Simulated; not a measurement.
How long does r²SCAN take for ZnSn3?

The system is a crystal of composition ZnSn3. A relaxation of cell and atoms at the r²SCAN level (4 atoms, 10×10×10 k mesh) finished in 52 s, on 1 thread of a virtual AMD Turin (Zen 5). Every run below took under a minute.

Starting cell: 4 atoms, space group Pm-3m, edges of 4.656 Å, angles of 90°, 25.24 Å³ per atom. Relaxations of cell and atoms, run with an electronic-structure code. Settings: a 10×10×10 k mesh; no spin polarisation.

Method  Basis        Relaxed volume (Å³/atom)  Gap (eV)  Wall time  Hardware
PBE     PAW, 420 eV  25.40                     none      36 s       1 thread, Arm Neoverse V1
r²SCAN  PAW, 500 eV  24.55                     none      52 s       1 thread, virtual AMD Turin (Zen 5)

No cost ratio is given, since the runs differ in hardware and settings.

The r²SCAN run was launched with:
    dft run input.yaml --threads 1 --pin off --max-ram 3072MiB --backend cpu --events-out ev --progress --plain --runs-dir out

Each time is the wall time of a single run on a host shared with other jobs, which makes it rough. The times of the program are those of a development build of December 2026. The results hold for the settings shown, and need not be converged.
